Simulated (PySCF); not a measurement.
# C6H12O2 at 2 levels of theory: results, times and hardware

C6H12O2 (SMILES CC(=O)OCC(C)C) has 20 atoms, and is taken here as neutral and with spin multiplicity 1. An NMR calculation at the PBE0/pcSseg-1 level (196 basis functions) finished in 30 s in PySCF, on 1 thread of an Arm Neoverse V2.

Neighbour distances: C–O 1.20 to 1.43 Å, C–C 1.51 to 1.53 Å, C–H 1.09 to 1.10 Å. NMR calculations with field gradients, computed with PySCF 2.14.0 (with in-house routines). Settings: density fitting. Each one ran with 1 thread of an Arm Neoverse V2.

| Method | Basis | Mean C shielding (ppm) | Mean H shielding (ppm) | HOMO–LUMO gap (eV) | Wall time | Notes |
| --- | --- | --- | --- | --- | --- | --- |
| PW91 | ANO-RCC-VDZP (172 functions) | 129.5 | 29.82 | 5.60 | 44 s | continuum solvent, methanol |
| PBE0 | pcSseg-1 (196 functions) | 129.2 | 29.91 | 8.35 | 30 s | also fields on a grid |

No cost ratio is given, since the runs differ in settings.

Times are wall-clock times, each measured once on a shared host, where other jobs can slow it. The results hold for the settings shown, and need not be converged.
